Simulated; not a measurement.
# What PBEsol and HSE06 cost for Sr32BeO32

The system is a supercell of composition Sr32BeO32 with a charge of −1 per cell. A run at the HSE06 level (65 atoms, 1×1×1 shifted k mesh) took 32 s, on one NVIDIA GB200 GPU and 8 threads of an Arm Neoverse V2. Every run below took under a minute.

Cell: 65 atoms, edges of 10.245 Å, angles of 90°, 16.55 Å³ per atom. Single point with forces, populations and analysis of states, computed with an electronic-structure code. Settings: plane waves to 420 eV with PAW; a 1×1×1 shifted k mesh; spin-polarised; symmetry off; total moment held. HSE06 took 32 s on one NVIDIA GB200 GPU and 8 threads of an Arm Neoverse V2. Result: gap 0.26 eV, largest force 0.092 eV/Å, net moment 1.00 μB.

At one k point in this cell, the results of HSE06 may be off.

Starting cell: 65 atoms, edges of 10.245 Å, angles of 90°, 16.55 Å³ per atom. Its atoms' positions may differ from those above. Relaxation of the atoms, computed with an electronic-structure code. Further output: populations. Settings: plane waves to 420 eV with PAW; a 1×1×1 shifted k mesh; spin-polarised; symmetry off. PBEsol took 13 s on one NVIDIA GB300 GPU and 8 threads of an Arm Neoverse V2. Result: gap 0.09 eV, net moment 2.97 μB.

The HSE06 run was launched with `dft run in.yaml --threads 8 --pin off --max-ram 118750MiB --runs-dir r --events-out ev --progress --plain --backend cuda --devices 0, --max-vram 170GiB`.

Each time is the wall time of a single run on a host shared with other jobs, which makes it rough. Other jobs may have used the GPU too. The times of the program are those of a development build of December 2026. With spin, its times can include a search for a lower state. Gaps lie between the cell's highest filled and lowest empty level on the k mesh. Some runs may not have reached the lowest state. The results hold for the settings shown, and need not be converged.
